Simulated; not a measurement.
# The cost of calculations on CaAl2Si6O16

The system is a periodic cell of composition CaAl2Si6O16. A run at the r²SCAN level (25 atoms, 5×3×3 k mesh) took 6.1 min, on 1 thread of an Arm Neoverse V1. Every run below took under ten minutes.

Cell: 25 atoms, space group P1, edges of 4.987, 8.586 and 8.808 Å, angles of 89.2°, 89.2° and 88.3°, 15.08 Å³ per atom. Single points with forces, stress, populations and field gradients, run with an electronic-structure code. Settings: a 5×3×3 k mesh; no spin polarisation. Each one ran with 1 thread of an Arm Neoverse V1.
- PBE (plane waves to 420 eV with PAW): 2.9 min; gap 4.54 eV, pressure −0.2 GPa, largest force 0.108 eV/Å
- r²SCAN (plane waves to 500 eV with PAW): 6.1 min; gap 5.10 eV, pressure −4.3 GPa, largest force 0.445 eV/Å

No cost ratio is given, since the runs differ in settings.

The r²SCAN run was launched with `dft run input.yaml --threads 1 --pin off --max-ram 2560MiB --backend cpu --events-out ev --progress --plain --runs-dir out`.

Each time is the wall time of a single run on a host shared with other jobs, which makes it rough. The times of the program are those of a development build of December 2026. Gaps are read on the k mesh, which can miss the band edges. The results hold for the settings shown, and need not be converged.
